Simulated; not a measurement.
# C2H2FNa at 2 levels of theory: results, times and hardware

C2H2FNa has 6 atoms, and is taken here as neutral and with spin multiplicity 1. A run at the r²SCAN-D4/def2-SVP level (67 basis functions) finished in 0.97 s, on 2 threads of an Arm Neoverse V1. Every run below took under ten seconds.

Neighbour distances: Na–C 2.17 Å, C–F 1.33 Å, C–C 1.20 Å. No bond of normal length joins C2FNa, H and H, which come within 0.80 Å. Single points, run with an electronic-structure code. Hardware for each run: 2 threads of an Arm Neoverse V1.

| Method | Basis | Energy (hartree) | Wall time | Notes |
| --- | --- | --- | --- | --- |
| r²SCAN-D4 | def2-SVP (67 functions) | −339.09100 | 0.97 s | no search from other starts |
| HF | STO-3G (26 functions) | −333.69819 | 0.08 s |  |

No cost ratio is given, since the runs differ in settings.

The r²SCAN-D4/def2-SVP run was launched with `dft run input.yaml --threads 2 --pin off --max-ram 4350MiB --events-out events.jsonl --progress --plain --runs-dir runs`.

Times are wall-clock times, each measured once on a shared host, where other jobs can slow it. The times of the program are those of a development build of December 2026. Unless noted, its times include a search for a lower state from other starts. The results hold for the settings shown, and need not be converged.
